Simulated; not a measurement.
Timings for Ta4N4: PBE, PBE0 and more

Ta4N4 has 8 atoms, and is taken here with a charge of −1 and with spin multiplicity 2. A run at the PBE0-D4/def2-TZVPD level (320 basis functions) needed 3.9 min, on 4 threads of an Arm Neoverse V1. Every run below took under five minutes.

Neighbour distances: Ta–Ta 2.59 to 3.07 Å, Ta–N 1.85 to 2.27 Å. Single points, computed with an electronic-structure code. Settings: def2-TZVPD (320 functions); unrestricted; no search from other starts; core potential. Each one ran with 4 threads of an Arm Neoverse V1.

Method     Energy (hartree)  Wall time  Notes
PBE-D4     −447.28365        61 s       started from an earlier run
r²SCAN-D4  −447.36048        2.8 min    started from an earlier run
PBE0-D4    −447.04382        3.9 min

No ratio to PBE-D4 is drawn for r²SCAN-D4 or PBE0-D4, because of different settings or a start from an earlier run. The highest filled level lies above zero in at least one run, where the extra charge is then held only by the finite basis. ⟨S²⟩ of the unrestricted determinant reaches 1.44, against 0.75 for a pure spin state.

The PBE0-D4 run was launched with:
    dft run in.yaml --threads 4 --pin off --events-out ev --progress --plain --max-ram 4787MiB

Each time is the wall time of a single run on a host shared with other jobs, which makes it rough. The times of the program are those of a development build of December 2026. The results hold for the settings shown, and need not be converged.
